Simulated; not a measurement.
# The cost of calculations on C9H14IN

C9H14IN has 25 atoms, and is taken here with a charge of −1 and with spin multiplicity 2. A run at the PBE0-D4/def2-TZVP level (444 basis functions) took 56 s, on 4 threads of an Arm Neoverse V2. Every run below took under a minute.

Neighbour distances: C–N 1.36 to 1.46 Å, C–C 1.37 to 1.52 Å, C–H 1.09 to 1.11 Å. No bond of normal length joins C9H14N and I, which come within 2.81 Å. Single points, computed with an electronic-structure code. Settings: def2-TZVP (444 functions); unrestricted; no search from other starts; core potential. Each one ran with 4 threads of an Arm Neoverse V2.
- PBE-D4 (started from an earlier run): 21 s; energy −703.48167 hartree
- revPBE-D4 (started from an earlier run): 22 s; energy −704.00893 hartree
- PBE0-D4: 56 s; energy −703.55563 hartree

No ratio to PBE-D4 is drawn for PBE0-D4, since the runs differ in settings. The highest filled level lies above zero in at least one run, where the extra charge is then held only by the finite basis.

The PBE0-D4 run was launched with `dft run in.yaml --threads 4 --pin off --events-out ev --progress --plain --max-ram 6963MiB`.

Times are wall-clock times, each measured once on a host shared with other jobs, which makes it rough. The times of the program are those of a development build of December 2026. The results hold for the settings shown, and need not be converged.
